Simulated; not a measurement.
# How long does CCSDT(Q) take for GaHOCl?

GaHOCl has 4 atoms, and is taken here as neutral and with spin multiplicity 6, which need not be its ground state. A run at the CCSDT(Q)/cc-pVDZ level (64 basis functions) took 10 s, on one NVIDIA H100 GPU and 2 threads of an AMD EPYC 7R13 (Zen 3). Every run below took under a minute.

Neighbour distances: Ga–Cl 2.28 Å, Ga–O 1.97 Å, O–H 0.97 Å. Single points, run with an electronic-structure code. Settings: cc-pVDZ (64 functions); unrestricted.

| Method | Energy (hartree) | Correlation energy (hartree) | Wall time | Hardware | Notes |
| --- | --- | --- | --- | --- | --- |
| PBE | −2459.91238 | – | 6.0 s | 1 thread, AMD EPYC 7R13 (Zen 3) |  |
| B97M-V | −2459.93941 | – | 16 s | 1 thread, AMD EPYC 7R13 (Zen 3) |  |
| r²SCAN | −2460.39535 | – | 12 s | 1 thread, AMD EPYC 7R13 (Zen 3) |  |
| HF | −2457.86949 | – | 9.5 s | 1 thread, AMD EPYC 7R13 (Zen 3) |  |
| B3LYP | −2460.52070 | – | 7.0 s | 1 thread, AMD EPYC 7R13 (Zen 3) |  |
| PBE0 | −2459.98445 | – | 6.5 s | 1 thread, AMD EPYC 7R13 (Zen 3) |  |
| ωB97M-V | −2460.30605 | – | 28 s | 1 thread, AMD EPYC 7R13 (Zen 3) |  |
| B2PLYP | −2459.83382 | – | 14 s | 1 thread, AMD EPYC 7R13 (Zen 3) | 20 frozen orbitals |
| RPA@PBE | −2458.36015 | −0.62003 | 9.0 s | 1 thread, AMD EPYC 7R13 (Zen 3) | 20 frozen orbitals |
| CCSD(T) | −2458.20214 | −0.33265 | 37 s | 1 thread, AMD EPYC 7R13 (Zen 3) | 20 frozen orbitals |
| CCSDT(Q) | −2458.20441 | −0.33490 | 10 s | 1 × NVIDIA H100 + 2 threads, AMD EPYC 7R13 (Zen 3) | 20 frozen orbitals |

No ratio to PBE is drawn for the higher levels, because of different hardware or searches for a lower state. CCSDT(Q) lies 2.27 millihartree below CCSD(T).

The CCSDT(Q) run was launched with `dft run in.yaml --threads 2 --pin off --events-out ev --progress --plain --max-ram 16896MiB --backend cuda --devices 0, --max-vram 18GiB`.

Each time is the wall time of a single run on a shared host, where other jobs can slow it. Other jobs may have used the GPU too. The program was a development build of December 2026, and later builds may differ in speed. Unless noted, its times include a search for a lower state from other starts. The results hold for the settings shown, and need not be converged.
